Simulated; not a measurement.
How long does r²SCAN take for SiNO2?

SiNO2 (SMILES O=N[Si]=O) has 4 atoms, and is taken here as neutral and with spin multiplicity 2. A run at the r²SCAN-D4/def2-SVP level (60 basis functions) took 4.8 s, on 1 thread of an AMD EPYC (Zen 3).

Neighbour distances: Si–O 1.50 Å, Si–N 1.65 Å, N–O 1.24 Å. Single points, computed with an electronic-structure code. Settings: unrestricted. Hardware for each run: 1 thread of an AMD EPYC (Zen 3).

Method     Basis                    Energy (hartree)  Wall time  Notes
r²SCAN-D4  def2-SVP (60 functions)  −494.19462        4.8 s      no search from other starts
HF         STO-3G (24 functions)    −486.86287        3.3 s

No ratio is drawn from the two times, since the runs differ in settings. ⟨S²⟩ of the unrestricted determinant reaches 1.78, against 0.75 for a pure spin state.

The r²SCAN-D4/def2-SVP run was launched with:
    dft run input.yaml --threads 1 --pin off --max-ram 2610MiB --events-out events.jsonl --progress --plain --runs-dir runs

Each time is the wall time of a single run on a shared host, where other jobs can slow it. The program was a development build of December 2026, and later builds may differ in speed. Unless noted, its times include a search for a lower state from other starts. The results hold for the settings shown, and need not be converged.
